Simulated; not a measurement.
# CH4F2NPSi at 11 levels of theory: results, times and hardware

CH4F2NPSi (SMILES FC=N[SiH](F)P) has 10 atoms, and is taken here as neutral and with spin multiplicity 1. A run at the CCSD(T)/def2-TZVPP level (264 basis functions) finished in 4.0 min, on 4 threads of an Arm Neoverse V1. Every run below took under five minutes.

Neighbour distances include: Si–P 2.24 Å, Si–F 1.61 Å, Si–N 1.71 Å, C–F 1.33 Å. Single points, computed with an electronic-structure code. Each one ran with 4 threads of an Arm Neoverse V1.

| Method | Basis | Energy (hartree) | Correlation energy (hartree) | HOMO–LUMO gap (eV) | Dipole (D) | Wall time | Notes |
| --- | --- | --- | --- | --- | --- | --- | --- |
| LDA | def2-TZVPP (264 functions) | −921.53472 | – | 4.53 | – | 1.4 s |  |
| BLYP-D4 | def2-TZVPP (264 functions) | −925.99970 | – | 4.67 | – | 2.3 s |  |
| B97M-V | def2-TZVPP (264 functions) | −925.78877 | – | 5.35 | – | 11 s |  |
| r²SCAN-D4 | def2-TZVPP (264 functions) | −925.84609 | – | 5.15 | 0.69 | 5.5 s | also forces |
| HSE06-D4 | def2-TZVPP (264 functions) | −925.45680 | – | 6.10 | – | 3.9 s |  |
| PBE0-D4 | def2-TZVPP (264 functions) | −925.48352 | – | 6.88 | – | 3.6 s |  |
| r²SCAN0-D4 | def2-TZVPP (264 functions) | −925.79610 | – | 7.16 | – | 6.0 s |  |
| PBE-QIDH | def2-TZVPP (264 functions) | −925.26627 | – | – | – | 6.5 s | 14 frozen orbitals |
| MP2 | def2-QZVPP (488 functions) | −924.68028 | −1.21356 | – | – | 24 s | 14 frozen orbitals |
| RPA@PBE | def2-TZVPP (264 functions) | −925.13471 | −1.78394 | – | – | 6.0 s | 14 frozen orbitals |
| CCSD(T) | def2-TZVPP (264 functions) | −924.63472 | −1.20044 | – | – | 4.0 min | 14 frozen orbitals |

At the same numerical settings on the same kind of machine, PBE-QIDH/def2-TZVPP took about 4.7 times as long as LDA/def2-TZVPP, RPA@PBE/def2-TZVPP about 4.3 times and CCSD(T)/def2-TZVPP about 170 times. No ratio to LDA/def2-TZVPP is drawn for r²SCAN-D4/def2-TZVPP or MP2/def2-QZVPP, since the runs differ in settings.

The CCSD(T)/def2-TZVPP run was launched with `dft run in.yaml --threads 4 --pin off --events-out ev --progress --plain --max-ram 10444MiB`.

Each time is the wall time of a single run on a host shared with other jobs, which makes it rough. The times of the program are those of a development build of December 2026. Unless noted, its times include a search for a lower state from other starts. The results hold for the settings shown, and need not be converged.
